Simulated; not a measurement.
# How long does CCSDT(Q) take for GePHO?

GePHO has 4 atoms, and is taken here as neutral and with spin multiplicity 5, which need not be its ground state. A run at the CCSDT(Q)/cc-pVDZ level (64 basis functions) finished in 20 s, on one NVIDIA H100 GPU and 2 threads of an AMD EPYC 7R13 (Zen 3).

Neighbour distances: Ge–O 1.81 Å, P–O 1.63 Å, P–H 1.43 Å. Single points, computed with an electronic-structure code. Settings: cc-pVDZ (64 functions); unrestricted.

| Method | Energy (hartree) | Correlation energy (hartree) | Dipole (D) | Wall time | Hardware | Notes |
| --- | --- | --- | --- | --- | --- | --- |
| PBE | −2493.42438 | – | – | 6.5 s | 1 thread, AMD EPYC 7R13 (Zen 3) |  |
| r²SCAN | −2493.90230 | – | 3.08 | 11 s | 1 thread, AMD EPYC 7R13 (Zen 3) | also forces |
| HF | −2491.39452 | – | – | 3.5 s | 1 thread, AMD EPYC 7R13 (Zen 3) |  |
| B3LYP | −2494.02974 | – | – | 2.6 s | 1 thread, AMD EPYC 7R13 (Zen 3) |  |
| PBE0 | −2493.49852 | – | 2.74 | 3.9 s | 1 thread, AMD EPYC 7R13 (Zen 3) | also forces |
| ωB97X-V | −2493.67530 | – | – | 11 s | 1 thread, AMD EPYC 7R13 (Zen 3) |  |
| B2PLYP | −2493.35399 | – | – | 4.8 s | 1 thread, AMD EPYC 7R13 (Zen 3) | 20 frozen orbitals |
| RPA@PBE | −2491.89919 | −0.57286 | – | 11 s | 1 thread, AMD EPYC 7R13 (Zen 3) | 20 frozen orbitals |
| CCSD(T) | −2491.74796 | −0.35344 | – | 46 s | 1 thread, AMD EPYC 7R13 (Zen 3) | 20 frozen orbitals; also forces |
| CCSDT(Q) | −2491.75090 | −0.35637 | – | 20 s | 1 × NVIDIA H100 + 2 threads, AMD EPYC 7R13 (Zen 3) | 20 frozen orbitals |

No ratio to PBE is drawn for the higher levels, because of different hardware or settings or searches for a lower state. CCSDT(Q) lies 2.94 millihartree below CCSD(T). The T1 diagnostic reaches 0.057, so coupled cluster is less dependable here than usual.

The CCSDT(Q) run was launched with `dft run in.yaml --threads 2 --pin off --events-out ev --progress --plain --max-ram 24576MiB --backend cuda --devices 0, --max-vram 18GiB`.

Times are wall-clock times, each measured once on a host shared with other jobs, which makes it rough. Other jobs may have used the GPU too. The times of the program are those of a development build of December 2026. Unless noted, its times include a search for a lower state from other starts. The results hold for the settings shown, and need not be converged.
